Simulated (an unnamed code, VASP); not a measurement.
# The cost of calculations on Be2TeSe4

The system is a crystal of composition Be2TeSe4. A relaxation of cell and atoms at the r²SCAN+rVV10 level (7 atoms, 4×4×8 k mesh) took 2.0 min in the unnamed code, on 4 threads of an Intel Xeon Platinum 8259CL (Cascade Lake).

Starting cell: 7 atoms, space group P4/mmm, edges of 6.867, 6.867 and 2.981 Å, angles of 90°, 20.08 Å³ per atom. Relaxation of cell and atoms, run with the unnamed code. Settings: plane waves to 500 eV with PAW; a 4×4×8 k mesh; no spin polarisation. r²SCAN+rVV10 took 2.0 min on 4 threads of an Intel Xeon Platinum 8259CL (Cascade Lake). Result: relaxed volume 20.88 Å³/atom, no gap.

The cell is the same as at the start above. Single point with forces and stress, run with VASP 6.6.1. Settings: plane waves to 600 eV with PAW (Be, Se, Te); a 4×4×6 k mesh; no spin polarisation; PBEsol, with 1 MPI rank on an AMD EPYC (Zen 5). Result: no gap, pressure 0.1 GPa, largest force 0.020 eV/Å.

The r²SCAN+rVV10 run was launched with `dft run input.yaml --threads 4 --pin off --max-ram 4608MiB --backend cpu --events-out ev --progress --plain --runs-dir out`.

Times are wall-clock times, each measured once on a shared host, where other jobs can slow it. The unnamed code was a development build of December 2026, and later builds may differ in speed. Results belong to these settings; their convergence is not shown here.
